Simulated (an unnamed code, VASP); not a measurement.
# Cd7Zn9Te16: results and run times by method

The system is an interface cell of composition Cd7Zn9Te16. A run at the HSE06 level (32 atoms, 4×4×1 k mesh) took 1.7 min in the unnamed code, on one NVIDIA GB300 GPU and 8 threads of an Arm Neoverse V2.

Cell: 32 atoms, edges of 4.289, 4.289 and 51.901 Å, angles of 90°. Single point with forces, populations and analysis of states, run with the unnamed code. Settings: plane waves to 420 eV with PAW; a 4×4×1 k mesh; no spin polarisation. HSE06 took 1.7 min on one NVIDIA GB300 GPU and 8 threads of an Arm Neoverse V2. Result: gap 1.75 eV, largest force 0.036 eV/Å.

The cell is the same as above. Single point with forces, stress and fields on a grid, computed with VASP 6.6.1. Settings: plane waves to 400 eV with PAW (Cd, Te, Zn); a 6×6×1 k mesh; no spin polarisation; PBEsol. Result: gap 0.77 eV, largest force 0.011 eV/Å.

The HSE06 run was launched with `dft run in.yaml --threads 8 --pin off --max-ram 118750MiB --runs-dir r --events-out ev --progress --plain --backend cuda --devices 0,`.

Each time is the wall time of a single run on a shared host, where other jobs can slow it. Other jobs may have used the GPU too. The times of the unnamed code are those of a development build of December 2026. Gaps lie between the cell's highest filled and lowest empty level on the k mesh. The results hold for the settings shown, and need not be converged.
